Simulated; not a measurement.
# How long does PBE0 take for C16H24F6MnN2O4?

C16H24F6MnN2O4 has 53 atoms, and is taken here with a charge of −1 and with spin multiplicity 5, which need not be its ground state. A run at the PBE0-D4/def2-TZVP level (1057 basis functions) took 17 s, on one NVIDIA H100 GPU and 4 threads of an AMD EPYC 7R13 (Zen 3). Every run below took under a minute.

Neighbour distances include: Mn–O 2.11 to 2.12 Å, Mn–N 2.31 to 2.32 Å, C–F 1.35 to 1.36 Å, C–O 1.27 to 1.28 Å. Single points, run with an electronic-structure code. Settings: def2-TZVP (1057 functions); unrestricted; no search from other starts; density fitting. Hardware for each run: one NVIDIA H100 GPU and 4 threads of an AMD EPYC 7R13 (Zen 3).

| Method | Energy (hartree) | Wall time | Notes |
| --- | --- | --- | --- |
| PBE-D4 | −2783.48476 | 12 s | started from an earlier run |
| r²SCAN-D4 | −2784.68603 | 13 s | started from an earlier run |
| PBE0-D4 | −2783.54946 | 17 s |  |

No ratio to PBE-D4 is drawn for r²SCAN-D4 or PBE0-D4, because of different settings or a start from an earlier run. The highest filled level lies above zero in at least one run, where the extra charge is then held only by the finite basis. ⟨S²⟩ of the unrestricted determinant reaches 6.91, against 6.00 for a pure spin state.

The PBE0-D4 run was launched with `dft run in.yaml --threads 4 --pin off --events-out ev --progress --plain --max-ram 46080MiB --backend cuda --devices 0, --max-vram 37GiB`.

Times are wall-clock times, each measured once on a host shared with other jobs, which makes it rough. Other jobs may have used the GPU too. The times of the program are those of a development build of December 2026. The results hold for the settings shown, and need not be converged.
